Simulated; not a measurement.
# Zr18H2SO36 at 3 levels of theory: results, times and hardware

The system is a slab of composition Zr18H2SO36. A run at the HSE06-D3(BJ) level (57 atoms, 1×1×1 k mesh) took 7.3 s, on one NVIDIA H100 GPU and 4 threads of an AMD EPYC 7R13 (Zen 3). Every run below took under ten seconds.

Cell: 57 atoms, edges of 10.798, 10.798 and 19.908 Å, angles of 90°, 90° and 60°. Single points, computed with an electronic-structure code. Settings: a 1×1×1 k mesh; no spin polarisation. Each one ran with one NVIDIA H100 GPU and 4 threads of an AMD EPYC 7R13 (Zen 3).

| Method | Basis | Gap (eV) | Largest force (eV/Å) | Wall time | Notes |
| --- | --- | --- | --- | --- | --- |
| PBE-D3(BJ) | PAW, 420 eV | 3.80 | 0.552 | 2.8 s | also forces |
| r²SCAN+rVV10 | PAW, 500 eV | 4.26 | 0.609 | 9.5 s | also forces |
| HSE06-D3(BJ) | PAW, 420 eV | 5.33 | – | 7.3 s |  |

No ratio to PBE-D3(BJ) is drawn for r²SCAN+rVV10 or HSE06-D3(BJ), since the runs differ in settings. From PBE-D3(BJ) to HSE06-D3(BJ) the gap goes from 3.80 to 5.33 eV. The forces show that the atoms are well away from equilibrium.

Times are wall-clock times, each measured once on a shared host, where other jobs can slow it. Other jobs may have used the GPU too. The program was a development build of December 2026, and later builds may differ in speed. Gaps lie between the cell's highest filled and lowest empty level on the k mesh. Results belong to these settings; their convergence is not shown here.
